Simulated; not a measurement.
# The cost of calculations on CdZnTe2

The system is a crystal of composition CdZnTe2. A run at the G₀W₀@PBE level (4 atoms, 4×4×2 k mesh) needed 30 min, on 2 threads of an Arm Neoverse V2.

Cell: 4 atoms, space group P-4m2, edges of 4.464, 4.464 and 6.382 Å, angles of 90°, 31.79 Å³ per atom. Single points, run with an electronic-structure code. Settings: no spin polarisation.

| Method | Basis | k mesh | Gap (eV) | Pressure (GPa) | Largest force (eV/Å) | Wall time | Hardware | Notes |
| --- | --- | --- | --- | --- | --- | --- | --- | --- |
| PBE | PAW, 420 eV | 6×6×4 | 0.83 | 1.2 | 0.010 | 17 s | 2 threads, Arm Neoverse V2 | also forces, stress, bands on a path and fields on a grid |
| r²SCAN | PAW, 500 eV | 6×6×4 | 1.35 | 0.0 | 0.004 | 20 s | 2 threads, Arm Neoverse V2 | also forces, stress, bands on a path and fields on a grid |
| HSE06 | PAW, 420 eV | 4×4×2 | 1.76 | 0.4 | 0.055 | 55 s | 4 threads, Arm Neoverse V1 | also forces, stress and bands on a path |
| PBE0 | PAW, 420 eV | 4×4×4 | 2.37 | 0.3 | 0.059 | 2.5 min | 2 threads, Arm Neoverse V2 | also forces, stress, bands on a path and fields on a grid |
| G₀W₀@HSE06 | PAW, 420 eV | 4×4×2 | 2.06 | – | – | 13 min | 2 threads, Arm Neoverse V2 | 478 empty bands; screening to 140 eV; contour deformation |
| G₀W₀@PBE | PAW, 420 eV | 4×4×2 | 1.47 | – | – | 30 min | 2 threads, Arm Neoverse V2 | 878 empty bands; screening to 210 eV; contour deformation |

No ratio to PBE is drawn for the higher levels, since the runs differ in hardware or settings. The 2.06 eV of G₀W₀@HSE06 is a quasiparticle gap; its starting point has 1.76 eV.

Starting cell: 4 atoms, space group P-4m2, edges of 4.513, 4.513 and 6.433 Å, angles of 90°, 32.75 Å³ per atom. Relaxation of cell and atoms, computed with an electronic-structure code. Settings: plane waves to 500 eV with PAW; a 6×6×4 k mesh; no spin polarisation. r²SCAN took 61 s on 2 threads of an Arm Neoverse V2. Result: relaxed volume 31.79 Å³/atom, gap 1.35 eV.

The G₀W₀@PBE run was launched with `dft run input.yaml --threads 2 --pin off --max-ram 3686MiB --backend cpu --events-out ev --progress --plain --runs-dir out`.

Each time is the wall time of a single run on a host shared with other jobs, which makes it rough. The times of the program are those of a development build of December 2026. Gaps are read on the k mesh, which can miss the band edges. Results belong to these settings; their convergence is not shown here.
